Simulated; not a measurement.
# The cost of calculations on CH6GeO4

CH6GeO4 (SMILES [OH][GeH2][O]C(O)O) has 12 atoms, and is taken here as neutral and with spin multiplicity 1. A run at the r²SCAN-D4/def2-SVP level (132 basis functions) finished in 2.9 s, on 2 threads of an Arm Neoverse V2. Every run below took under ten seconds.

Neighbour distances include: Ge–O 1.74 to 1.79 Å, C–O 1.35 to 1.41 Å, Ge–H 1.49 to 1.50 Å, O–H 0.96 to 0.97 Å. Single points, run with an electronic-structure code. Each run used 2 threads of an Arm Neoverse V2.
- r²SCAN-D4 (def2-SVP, 132 functions; no search from other starts): 2.9 s; energy −2418.95818 hartree, HOMO–LUMO gap 7.48 eV
- HF (STO-3G, 49 functions): 0.32 s; energy −2388.04755 hartree

No cost ratio is given, since the runs differ in settings.

The r²SCAN-D4/def2-SVP run was launched with `dft run input.yaml --threads 2 --pin off --max-ram 6090MiB --events-out events.jsonl --progress --plain --runs-dir runs`.

Each time is the wall time of a single run on a shared host, where other jobs can slow it. The times of the program are those of a development build of December 2026. Unless noted, its times include a search for a lower state from other starts. Results belong to these settings; their convergence is not shown here.
